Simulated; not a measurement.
Timings for Mg6O5: PBE, PBE0 and more

Mg6O5 has 11 atoms, and is taken here with a charge of +1 and with spin multiplicity 2. A run at the PBE0-D4/def2-TZVP level (347 basis functions) finished in 58 s, on 4 threads of an Arm Neoverse V2. Every run below took under a minute.

Neighbour distances: Mg–Mg 2.72 to 3.47 Å, Mg–O 1.92 to 2.17 Å. Single points, computed with an electronic-structure code. Settings: def2-TZVP (347 functions); unrestricted; no search from other starts. Each run used 4 threads of an Arm Neoverse V2.

Method     Energy (hartree)  Wall time  Notes
PBE-D4     −1575.96042       16 s       started from an earlier run
r²SCAN-D4  −1576.76863       40 s       started from an earlier run
PBE0-D4    −1576.04374       58 s

No ratio to PBE-D4 is drawn for r²SCAN-D4 or PBE0-D4, because of different settings or a start from an earlier run.

The PBE0-D4 run was launched with:
    dft run in.yaml --threads 4 --pin off --events-out ev --progress --plain --max-ram 6963MiB

Times are wall-clock times, each measured once on a host shared with other jobs, which makes it rough. The times of the program are those of a development build of December 2026. The results hold for the settings shown, and need not be converged.
